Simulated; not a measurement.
How long does HSE06 take for B107BiN108?

The system is a supercell of composition B107BiN108. A run at the HSE06 level (216 atoms, 1×1×1 shifted k mesh) finished in 61 s, on one NVIDIA GB200 GPU and 8 threads of an Arm Neoverse V2. Every run below took under five minutes.

Cell: 216 atoms, edges of 10.817 Å, angles of 90°, 5.86 Å³ per atom. Single point with forces, populations and analysis of states, computed with an electronic-structure code. Settings: plane waves to 420 eV with PAW; a 1×1×1 shifted k mesh; no spin polarisation; symmetry off. HSE06 took 61 s on one NVIDIA GB200 GPU and 8 threads of an Arm Neoverse V2. Result: gap 2.54 eV, largest force 0.302 eV/Å.

Starting cell: 216 atoms, edges of 10.817 Å, angles of 90°, 5.86 Å³ per atom. Its atoms' positions may differ from those above. Relaxation of the atoms, computed with an electronic-structure code. Further output: populations. Settings: plane waves to 420 eV with PAW; a 1×1×1 shifted k mesh; no spin polarisation; symmetry off. PBEsol took 14 s on one NVIDIA GB200 GPU and 8 threads of an Arm Neoverse V2. Result: gap 1.49 eV.

The HSE06 run was launched with:
    dft run in.yaml --threads 8 --pin off --max-ram 118750MiB --runs-dir r --events-out ev --progress --plain --backend cuda --devices 0, --max-vram 170GiB

Times are wall-clock times, each measured once on a host shared with other jobs, which makes it rough. Other jobs may have used the GPU too. The times of the program are those of a development build of December 2026. Gaps lie between the cell's highest filled and lowest empty level on the k mesh. Results belong to these settings; their convergence is not shown here.
